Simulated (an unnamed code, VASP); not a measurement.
# CaGa2As2: PBEsol and r²SCAN

The system is a crystal of composition CaGa2As2. A relaxation of cell and atoms at the r²SCAN+rVV10 level (10 atoms, 6×6×4 k mesh) needed 2.9 min in the unnamed code, on 4 threads of an Arm Neoverse V2.

Starting cell: 10 atoms, space group C2/m, edges of 7.548, 7.548 and 8.549 Å, angles of 105.1°, 105.1° and 138.8°, 21.62 Å³ per atom. Relaxation of cell and atoms, computed with the unnamed code. Settings: plane waves to 500 eV with PAW; a 6×6×4 k mesh; no spin polarisation. r²SCAN+rVV10 took 2.9 min on 4 threads of an Arm Neoverse V2. Result: relaxed volume 21.85 Å³/atom, no gap.

The cell is the same as at the start above. Single point with forces and stress, computed with VASP 6.6.1. Settings: plane waves to 500 eV with PAW (As, Ca_sv, Ga_d); a 4×4×4 k mesh; no spin polarisation; PBEsol. Result: no gap, pressure 0.2 GPa, largest force 0.019 eV/Å.

The r²SCAN+rVV10 run was launched with `dft run input.yaml --threads 4 --pin off --max-ram 4608MiB --backend cpu --events-out ev --progress --plain --runs-dir out`.

Each time is the wall time of a single run on a shared host, where other jobs can slow it. The unnamed code was a development build of December 2026, and later builds may differ in speed. The 4×4×4 mesh is coarse, and a denser one would cost more. The results hold for the settings shown, and need not be converged.
